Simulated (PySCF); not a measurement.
# Timings for C7H11Cl: LDA, PBE0 and more

C7H11Cl (SMILES C=C1CCCCC1Cl) has 19 atoms, and is taken here as neutral and with spin multiplicity 1. An NMR calculation at the PBE0/pcSseg-1 level (198 basis functions) took 33 s in PySCF, on 1 thread of an Arm Neoverse V1. Every run below took under a minute.

Neighbour distances: C–Cl 1.81 Å, C–C 1.32 to 1.53 Å, C–H 1.08 to 1.09 Å. NMR calculations, computed with PySCF 2.14.0 (with in-house routines). Settings: density fitting. Hardware for each run: 1 thread of an Arm Neoverse V1.

| Method | Basis | Mean C shielding (ppm) | Mean H shielding (ppm) | HOMO–LUMO gap (eV) | Wall time | Notes |
| --- | --- | --- | --- | --- | --- | --- |
| LDA | pcSseg-1 (198 functions) | 112.2 | 28.37 | 5.08 | 39 s | also field gradients |
| OLYP | 6-311G** (218 functions) | 120.8 | 29.25 | 5.14 | 58 s |  |
| PBE0 | pcSseg-1 (198 functions) | 119.4 | 28.94 | 7.29 | 33 s | also field gradients |

No ratio to LDA/pcSseg-1 is drawn for PBE0/pcSseg-1, since the runs differ in settings.

Times are wall-clock times, each measured once on a host shared with other jobs, which makes it rough. The results hold for the settings shown, and need not be converged.
